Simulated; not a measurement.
# GaSi2H5 at 2 levels of theory: results, times and hardware

GaSi2H5 (SMILES [SiH2]1[SiH2][GaH]1) has 8 atoms, and is taken here as neutral and with spin multiplicity 1. A run at the CCSD(T)/def2-TZVP level (152 basis functions) needed 83 s, on 1 thread of an AMD EPYC (Zen 3).

Neighbour distances: Ga–Si 2.43 Å, Si–Si 2.35 Å, Ga–H 1.58 Å, Si–H 1.49 to 1.50 Å. Single point, computed with an electronic-structure code. Settings: def2-TZVP (152 functions). CCSD(T) (19 frozen orbitals) took 83 s on 1 thread of an AMD EPYC (Zen 3). Result: energy −2504.49609 hartree, correlation energy −0.51931 hartree.

Neighbour distances at the start: Ga–Si 2.29 to 2.38 Å, Si–Si 2.17 Å, Ga–H 1.39 Å, Si–H 1.45 to 1.51 Å. Geometry optimisation, run with an electronic-structure code. Settings: def2-SVP (93 functions). PBE-D4 took 30 s on 2 threads of an Intel Xeon at 2.8 GHz. Result: energy −2505.79176 hartree, dipole 1.99 D.

The CCSD(T)/def2-TZVP run was launched with `dft run input.yaml --threads 1 --pin off --max-ram 2610MiB --events-out events.jsonl --progress --plain --runs-dir runs`.

Times are wall-clock times, each measured once on a shared host, where other jobs can slow it. The program was a development build of December 2026, and later builds may differ in speed. Unless noted, its times include a search for a lower state from other starts. The results hold for the settings shown, and need not be converged.
